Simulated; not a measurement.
# The cost of calculations on TiO2

TiO2 has 3 atoms, and is taken here with a charge of −1 and with spin multiplicity 2. A run at the CCSD(T)/def2-TZVPD level (128 basis functions) finished in 9.0 s, on 4 threads of an Arm Neoverse V2, building on an earlier run. Every run below took under ten seconds.

Neighbour distances: Ti–O 1.65 Å. Single points, run with an electronic-structure code. Settings: def2-TZVPD (128 functions); unrestricted. Hardware for each run: 4 threads of an Arm Neoverse V2.
- PBE-D4 (no search from other starts; started from an earlier run): 1.8 s; energy −999.73517 hartree
- r²SCAN-D4 (no search from other starts; started from an earlier run): 3.4 s; energy −999.98910 hartree
- PBE0-D4: 2.0 s; energy −999.71262 hartree
- CCSD(T) (7 frozen orbitals; no search from other starts; started from an earlier run): 9.0 s; energy −999.15335 hartree, correlation energy −0.92359 hartree

No ratio to PBE-D4 is drawn for r²SCAN-D4, PBE0-D4 or CCSD(T), because of different settings or a start from an earlier run. The highest filled level lies above zero in at least one run, where the extra charge is then held only by the finite basis.

The CCSD(T) run was launched with `dft run in.yaml --threads 4 --pin off --events-out ev --progress --plain --max-ram 3916MiB`.

Times are wall-clock times, each measured once on a shared host, where other jobs can slow it. The program was a development build of December 2026, and later builds may differ in speed. Unless noted, its times include a search for a lower state from other starts. The results hold for the settings shown, and need not be converged.
